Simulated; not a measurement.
# BSi7 at 2 levels of theory: results, times and hardware

The system is a crystal of composition BSi7. A run at the r²SCAN level (16 atoms, 6×6×6 k mesh) finished in 26 s, on 1 thread of an AMD EPYC 9R45 (Zen 5).

Cell: 16 atoms, space group R-3m, edges of 7.415 Å, angles of 60.5°, 18.23 Å³ per atom. Single points with forces and stress, computed with an electronic-structure code. Settings: a 6×6×6 k mesh; no spin polarisation. Each run used 1 thread of an AMD EPYC 9R45 (Zen 5).

| Method | Basis | Gap (eV) | Pressure (GPa) | Largest force (eV/Å) | Wall time |
| --- | --- | --- | --- | --- | --- |
| PBE | PAW, 420 eV | none | 0.0 | 0.019 | 12 s |
| r²SCAN | PAW, 500 eV | none | −1.2 | 0.168 | 26 s |

No ratio is drawn from the two times, since the runs differ in settings.

The r²SCAN run was launched with `dft run input.yaml --threads 1 --pin off --max-ram 2560MiB --backend cpu --events-out ev --progress --plain --runs-dir out`.

Times are wall-clock times, each measured once on a host shared with other jobs, which makes it rough. The times of the program are those of a development build of December 2026. The results hold for the settings shown, and need not be converged.
